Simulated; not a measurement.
# The cost of calculations on AlAsH3F3

AlAsH3F3 has 8 atoms, and is taken here as neutral and with spin multiplicity 1. A run at the r²SCAN-D4/def2-SVP level (107 basis functions) finished in 2.3 s, on 2 threads of an Arm Neoverse V1. Every run below took under ten seconds.

Neighbour distances include: Al–As 2.76 Å, As–F 1.76 to 1.84 Å, Al–F 1.64 to 1.87 Å, As–H 1.49 Å. Single points, run with an electronic-structure code. Each run used 2 threads of an Arm Neoverse V1.

| Method | Basis | Energy (hartree) | HOMO–LUMO gap (eV) | Wall time | Notes |
| --- | --- | --- | --- | --- | --- |
| r²SCAN-D4 | def2-SVP (107 functions) | −2778.98142 | 4.15 | 2.3 s | no search from other starts |
| HF | STO-3G (45 functions) | −2744.17416 | – | 0.26 s |  |

No ratio is drawn from the two times, since the runs differ in settings.

The r²SCAN-D4/def2-SVP run was launched with `dft run input.yaml --threads 2 --pin off --max-ram 5220MiB --events-out events.jsonl --progress --plain --runs-dir runs`.

Each time is the wall time of a single run on a host shared with other jobs, which makes it rough. The program was a development build of December 2026, and later builds may differ in speed. Unless noted, its times include a search for a lower state from other starts. Results belong to these settings; their convergence is not shown here.
